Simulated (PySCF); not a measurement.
# Timings for LaSiH3OCl2: PBE, CCSD(T) and more

LaSiH3OCl2 has 8 atoms, and is taken here as neutral and with spin multiplicity 1. A run at the CCSD(T)/def2-SVP level (115 basis functions) needed 3.3 min in PySCF, on 2 threads of an Intel Xeon Platinum 8375C (Ice Lake). Every run below took under five minutes.

Neighbour distances include: La–Cl 2.62 Å, La–Si 3.80 Å, La–O 2.16 Å, Si–O 1.63 Å. Single points, computed with PySCF 2.14.0. Settings: density fitting; core potential. Each one ran with 2 threads of an Intel Xeon Platinum 8375C (Ice Lake).

| Method | Basis | Energy (hartree) | Correlation energy (hartree) | HOMO–LUMO gap (eV) | Dipole (D) | Wall time | Notes |
| --- | --- | --- | --- | --- | --- | --- | --- |
| PBE-D4 | def2-TZVPP (255 functions) | −1318.26791 | – | 4.01 | 3.65 | 30 s |  |
| SVWN5 | def2-TZVPP (255 functions) | −1314.11029 | – | 3.98 | 3.62 | 20 s |  |
| r²SCAN-D4 | def2-TZVPP (255 functions) | −1318.75326 | – | 4.78 | 3.81 | 42 s |  |
| B3LYP-D4 | def2-TZVPP (255 functions) | −1318.93927 | – | 5.50 | 3.82 | 25 s |  |
| PBE0-D4 | def2-TZVPP (255 functions) | −1318.35265 | – | 6.06 | 3.82 | 18 s |  |
| ωB97M-V | def2-TZVPP (255 functions) | −1318.68563 | – | 9.47 | 3.91 | 91 s |  |
| B2PLYP | def2-TZVPP (255 functions) | −1318.34926 | – | – | – | 19 s | 16 frozen orbitals |
| MP2 | def2-TZVPP (255 functions) | −1317.04960 | −0.97592 | – | – | 8.1 s | 16 frozen orbitals |
| CCSD(T) | def2-SVP (115 functions) | −1316.32730 | −0.77065 | – | – | 3.3 min | 16 frozen orbitals |

At the same numerical settings on the same kind of machine, ωB97M-V/def2-TZVPP took about 3.0 times as long as PBE-D4/def2-TZVPP, B2PLYP/def2-TZVPP about 0.63 times and MP2/def2-TZVPP about 0.27 times. A ratio under one can come from fewer iterations or a quieter host. No ratio to PBE-D4/def2-TZVPP is drawn for CCSD(T)/def2-SVP, since the runs differ in settings.

The CCSD(T)/def2-SVP run was launched with `python input.py`.

Each time is the wall time of a single run on a host shared with other jobs, which makes it rough. Results belong to these settings; their convergence is not shown here.
